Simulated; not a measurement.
# The cost of calculations on B2PH5F2

B2PH5F2 (SMILES FB(F)[BH2-][PH3+]) has 10 atoms, and is taken here as neutral and with spin multiplicity 3, which need not be its ground state. A run at the PBE0/def2-TZVPD level (242 basis functions) finished in 73 s, on 2 threads of an AMD EPYC (Zen 3).

Neighbour distances include: B–P 1.94 Å, B–F 1.33 to 1.35 Å, B–B 1.70 Å, P–H 1.42 Å. Single point, run with an electronic-structure code. Settings: def2-TZVPD (242 functions); unrestricted. PBE0 took 73 s on 2 threads of an AMD EPYC (Zen 3). Result: energy −593.35778 hartree.

Another geometry was used too. Neighbour distances include: B–P 1.92 Å, B–F 1.33 to 1.35 Å, B–B 1.68 Å, P–H 1.38 to 1.39 Å. Single point, run with an electronic-structure code. Settings: def2-SVP (99 functions); unrestricted; no search from other starts. r²SCAN-D4 took 6.9 s on 2 threads of an AMD EPYC (Zen 3). Result: energy −593.17726 hartree.

The PBE0/def2-TZVPD run was launched with `dft run input.yaml --threads 2 --pin off --max-ram 4350MiB --events-out events.jsonl --progress --plain --runs-dir runs`.

Each time is the wall time of a single run on a shared host, where other jobs can slow it. The program was a development build of December 2026, and later builds may differ in speed. Unless noted, its times include a search for a lower state from other starts. The results hold for the settings shown, and need not be converged.
